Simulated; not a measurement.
Timings for Mg16GaSi15P32: PBEsol and HSE06

The system is a supercell of composition Mg16GaSi15P32. A run at the HSE06 level (64 atoms, 1×1×1 shifted k mesh) needed 50 s, on one NVIDIA GB300 GPU and 8 threads of an Arm Neoverse V2. Every run below took under a minute.

Cell: 64 atoms, edges of 11.466, 11.466 and 10.082 Å, angles of 90°, 20.71 Å³ per atom. Single point with forces, populations and analysis of states, computed with an electronic-structure code. Settings: plane waves to 420 eV with PAW; a 1×1×1 shifted k mesh; spin-polarised; symmetry off. HSE06 took 50 s on one NVIDIA GB300 GPU and 8 threads of an Arm Neoverse V2. Result: largest force 0.142 eV/Å.

At one k point in this cell, the results of HSE06 may be off.

Starting cell: 64 atoms, edges of 11.466, 11.466 and 10.082 Å, angles of 90°, 20.71 Å³ per atom. Its atoms' positions may differ from those above. Relaxation of the atoms, run with an electronic-structure code. Further output: populations. Settings: plane waves to 420 eV with PAW; a 1×1×1 shifted k mesh; spin-polarised; symmetry off. PBEsol took 8.9 s on one NVIDIA GB300 GPU and 8 threads of an Arm Neoverse V2. Result: gap 0.09 eV, net moment 0.98 μB.

The HSE06 run was launched with:
    dft run in.yaml --threads 8 --pin off --max-ram 118750MiB --runs-dir r --events-out ev --progress --plain --backend cuda --devices 0,

Times are wall-clock times, each measured once on a shared host, where other jobs can slow it. Other jobs may have used the GPU too. The times of the program are those of a development build of December 2026. With spin, its times can include a search for a lower state. Gaps lie between the cell's highest filled and lowest empty level on the k mesh. The results hold for the settings shown, and need not be converged.
